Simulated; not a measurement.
# The cost of calculations on C5H8OSi

C5H8OSi (SMILES C=C([SiH3])C=CC=O) has 15 atoms, and is taken here as neutral and with spin multiplicity 1. A run at the CCSD(T)/def2-SVP level (142 basis functions) finished in 29 s, on 2 threads of an Intel Xeon Platinum 8488C (Sapphire Rapids).

Neighbour distances include: Si–C 1.89 Å, C–O 1.21 Å, C–C 1.35 to 1.47 Å, Si–H 1.49 Å. Single points, computed with an electronic-structure code. Each one ran with 2 threads of an Intel Xeon Platinum 8488C (Sapphire Rapids).
- MP2 (def2-TZVPP, 340 functions; 11 frozen orbitals): 15 s; energy −559.00724 hartree, correlation energy −1.14668 hartree
- CCSD(T) (def2-SVP, 142 functions; 11 frozen orbitals): 29 s; energy −558.48989 hartree, correlation energy −1.03763 hartree

No ratio is drawn from the two times, since the runs differ in settings.

Another geometry was used too. Neighbour distances include: Si–C 1.90 Å, C–O 1.21 Å, C–C 1.34 to 1.46 Å, Si–H 1.46 Å. Single point, computed with an electronic-structure code. Settings: def2-SVP (142 functions); no search from other starts. r²SCAN-D4 took 1.9 s on 2 threads of an Intel Xeon Platinum 8488C (Sapphire Rapids). Result: energy −559.52981 hartree, HOMO–LUMO gap 2.88 eV.

The CCSD(T)/def2-SVP run was launched with `dft run input.yaml --threads 2 --pin off --max-ram 5220MiB --events-out events.jsonl --progress --plain --runs-dir runs`.

Times are wall-clock times, each measured once on a host shared with other jobs, which makes it rough. The program was a development build of December 2026, and later builds may differ in speed. Unless noted, its times include a search for a lower state from other starts. Results belong to these settings; their convergence is not shown here.
